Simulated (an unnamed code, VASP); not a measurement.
# What r²SCAN cost for ZrCu19

The system is a slab of composition ZrCu19. A relaxation of the atoms at the r²SCAN+rVV10 level (20 atoms, 9×9×1 k mesh) needed 3.0 min in the unnamed code, on 4 threads of an Intel Xeon 6975P-C (Granite Rapids).

Starting cell: 20 atoms, edges of 5.040, 5.040 and 20.230 Å, angles of 90°, 90° and 120°. Relaxation of the atoms, computed with the unnamed code. Further output: fields on a grid. Settings: plane waves to 500 eV with PAW (an earlier set); a 9×9×1 k mesh; no spin polarisation. r²SCAN+rVV10 took 3.0 min on 4 threads of an Intel Xeon 6975P-C (Granite Rapids). Result: no gap.

Another structure of this composition: 20 atoms, edges of 5.132, 5.132 and 20.381 Å, angles of 90°, 90° and 120°. Single point with forces and stress, run with VASP 6.6.1. Settings: plane waves to 520 eV with PAW (Cu, Zr_sv); a 12×12×1 k mesh; no spin polarisation; PBE. Result: no gap, largest force 0.059 eV/Å.

The r²SCAN+rVV10 run was launched with `dft run input.yaml --threads 4 --pin off --max-ram 10240MiB --backend cpu --events-out ev --progress --plain --runs-dir out`.

Each time is the wall time of a single run on a host shared with other jobs, which makes it rough. The unnamed code was a development build of December 2026, and later builds may differ in speed. The results hold for the settings shown, and need not be converged.
